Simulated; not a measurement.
# How long does CCSD(T) take for CH4NaS?

CH4NaS has 7 atoms, and is taken here with a charge of +1 and with spin multiplicity 1. A run at the CCSD(T)/def2-TZVPP level (161 basis functions) finished in 28 s, on 2 threads of an Arm Neoverse V1. Every run below took under a minute.

Neighbour distances: C–S 1.72 Å, Na–C 2.42 Å, S–H 1.35 to 1.37 Å, C–H 1.09 Å. Single points, run with an electronic-structure code. Settings: def2-TZVPP (161 functions). Each one ran with 2 threads of an Arm Neoverse V1.
- PBE-D4: 2.3 s; energy −600.42429 hartree
- r²SCAN-D4: 3.9 s; energy −600.68489 hartree
- B3LYP-D4: 2.8 s; energy −600.80679 hartree
- PBE0-D4: 2.3 s; energy −600.47846 hartree, HOMO–LUMO gap 5.92 eV
- ωB97M-V: 8.5 s; energy −600.69748 hartree
- CCSD(T) (7 frozen orbitals): 28 s; energy −599.95247 hartree, correlation energy −0.58702 hartree

At the same numerical settings on the same kind of machine, r²SCAN-D4 took about 1.7 times as long as PBE-D4, ωB97M-V about 3.7 times and CCSD(T) about 12 times.

The CCSD(T) run was launched with `dft run in.yaml --threads 2 --pin off --events-out ev --progress --plain --max-ram 4352MiB`.

Times are wall-clock times, each measured once on a host shared with other jobs, which makes it rough. The times of the program are those of a development build of December 2026. Unless noted, its times include a search for a lower state from other starts. Results belong to these settings; their convergence is not shown here.
